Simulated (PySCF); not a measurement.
# C8H10NP: results and run times by method

C8H10NP (SMILES NP1Cc2ccccc2C1) has 20 atoms, and is taken here as neutral and with spin multiplicity 1. An NMR calculation at the PBE0/pcSseg-1 level (227 basis functions) finished in 48 s in PySCF, on 1 thread of an Arm Neoverse V1. Every run below took under a minute.

Neighbour distances include: P–N 1.71 Å, C–P 1.87 to 1.88 Å, C–C 1.40 to 1.51 Å, N–H 1.01 to 1.02 Å. NMR calculations, computed with PySCF 2.14.0 (with in-house routines). Settings: pcSseg-1 (227 functions); density fitting. Each run used 1 thread of an Arm Neoverse V1.
- B97-2: 47 s; mean C shielding 72.1 ppm, mean H shielding 27.16 ppm, HOMO–LUMO gap 6.08 eV
- PBE0 (continuum solvent, dimethylsulfoxide): 48 s; mean C shielding 70.3 ppm, mean H shielding 26.78 ppm, HOMO–LUMO gap 6.42 eV

No ratio is drawn from the two times, since the runs differ in settings.

Each time is the wall time of a single run on a host shared with other jobs, which makes it rough. The results hold for the settings shown, and need not be converged.
